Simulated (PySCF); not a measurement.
How long does ωB97X take for C2H4F2NaO?

C2H4F2NaO has 10 atoms, and is taken here with a charge of +1 and with spin multiplicity 1. A run at the ωB97X-D3(BJ)/def2-TZVP level (211 basis functions) finished in 11 s in PySCF, on 1 thread of an Arm Neoverse V1. Every run below took under a minute.

Neighbour distances include: Na–F 2.27 to 2.34 Å, Na–C 2.89 Å, C–F 1.38 Å, C–O 1.38 Å. Single points, computed with PySCF 2.14.0 (with in-house routines). Settings: density fitting. Each one ran with 1 thread of an Arm Neoverse V1.

Method         Basis                      Energy (hartree)  HOMO–LUMO gap (eV)  Wall time
r²SCAN-D3(BJ)  def2-SV(P) (93 functions)  −515.09712        5.50                8.8 s
ωB97X-D3(BJ)   def2-TZVP (211 functions)  −515.86866        10.70               11 s

No ratio is drawn from the two times, since the runs differ in settings.

Each time is the wall time of a single run on a host shared with other jobs, which makes it rough. The results hold for the settings shown, and need not be converged.
